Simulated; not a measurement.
# What HF and r²SCAN cost for GaAlGeH5F

GaAlGeH5F has 9 atoms, and is taken here as neutral and with spin multiplicity 1. A run at the r²SCAN-D4/def2-SVP level (121 basis functions) finished in 2.2 s, on 2 threads of an Intel Xeon 6975P-C (Granite Rapids).

Neighbour distances include: Al–Ge 2.72 Å, Ga–Al 2.97 Å, Ge–F 2.20 Å, Ga–F 2.05 Å. Single points, computed with an electronic-structure code. Hardware for each run: 2 threads of an Intel Xeon 6975P-C (Granite Rapids).
- r²SCAN-D4 (def2-SVP, 121 functions; no search from other starts): 2.2 s; energy −4346.37005 hartree, HOMO–LUMO gap 3.44 eV
- HF (STO-3G, 55 functions): 2.0 s; energy −4292.37597 hartree

No ratio is drawn from the two times, since the runs differ in settings.

The r²SCAN-D4/def2-SVP run was launched with `dft run input.yaml --threads 2 --pin off --max-ram 4350MiB --events-out events.jsonl --progress --plain --runs-dir runs`.

Times are wall-clock times, each measured once on a shared host, where other jobs can slow it. The program was a development build of December 2026, and later builds may differ in speed. Unless noted, its times include a search for a lower state from other starts. The results hold for the settings shown, and need not be converged.
